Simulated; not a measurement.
# How long does r²SCAN take for C2H3AlP?

C2H3AlP (SMILES [C]1[CH]2[AlH2-][P]12) has 7 atoms, and is taken here with a charge of −1 and with spin multiplicity 1. A run at the r²SCAN-D4/def2-SVPD level (112 basis functions) took 3.6 s, on 2 threads of an Intel Xeon at 2.5 GHz (Skylake/Cascade Lake).

Neighbour distances include: Al–P 2.38 Å, C–P 1.74 to 2.10 Å, Al–C 1.99 Å, C–C 1.42 Å. Single points, computed with an electronic-structure code. Hardware for each run: 2 threads of an Intel Xeon at 2.5 GHz (Skylake/Cascade Lake).
- r²SCAN-D4 (def2-SVPD, 112 functions; no search from other starts): 3.6 s; energy −661.39726 hartree, HOMO–LUMO gap 2.65 eV
- HF (STO-3G, 31 functions): 0.44 s; energy −652.17629 hartree

No cost ratio is given, since the runs differ in settings.

The r²SCAN-D4/def2-SVPD run was launched with `dft run input.yaml --threads 2 --pin off --max-ram 4350MiB --events-out events.jsonl --progress --plain --runs-dir runs`.

Times are wall-clock times, each measured once on a shared host, where other jobs can slow it. The times of the program are those of a development build of December 2026. Unless noted, its times include a search for a lower state from other starts. The results hold for the settings shown, and need not be converged.
